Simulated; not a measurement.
# How long does CCSD(T) take for C4H5B2F?

C4H5B2F has 12 atoms, and is taken here as neutral and with spin multiplicity 1. A run at the CCSD(T)/def2-TZVP level (247 basis functions) took 6.6 min, on 4 threads of an Arm Neoverse V2, building on an earlier run. Every run below took under ten minutes.

Neighbour distances include: C–F 1.33 Å, C–C 1.43 to 1.46 Å, B–C 1.54 to 1.76 Å, B–B 1.83 Å. Single points, run with an electronic-structure code. Settings: def2-TZVP (247 functions); no search from other starts; started from an earlier run. Each one ran with 4 threads of an Arm Neoverse V2.

| Method | Energy (hartree) | Correlation energy (hartree) | HOMO–LUMO gap (eV) | Wall time | Notes |
| --- | --- | --- | --- | --- | --- |
| PBE-D4 | −304.70306 | – | 5.72 | 2.1 s |  |
| revPBE-D4 | −305.01553 | – | 5.75 | 2.1 s |  |
| r²SCAN-D4 | −304.90826 | – | 6.18 | 4.2 s |  |
| BHLYP-D4 | −304.91321 | – | 9.76 | 2.9 s |  |
| PBE0-D4 | −304.73186 | – | 7.81 | 2.6 s |  |
| PBE-QIDH | −304.67170 | – | – | 16 s | 7 frozen orbitals; also forces |
| RPA@PBE | −304.90526 | −1.70334 | – | 5.5 s | 7 frozen orbitals |
| CCSD(T) | −304.42382 | −1.16058 | – | 6.6 min | 7 frozen orbitals |

No ratio to PBE-D4 is drawn for the higher levels, because of different settings or a start from an earlier run.

The CCSD(T) run was launched with `dft run in.yaml --threads 4 --pin off --events-out ev --progress --plain --max-ram 4787MiB`.

Each time is the wall time of a single run on a host shared with other jobs, which makes it rough. The times of the program are those of a development build of December 2026. The results hold for the settings shown, and need not be converged.
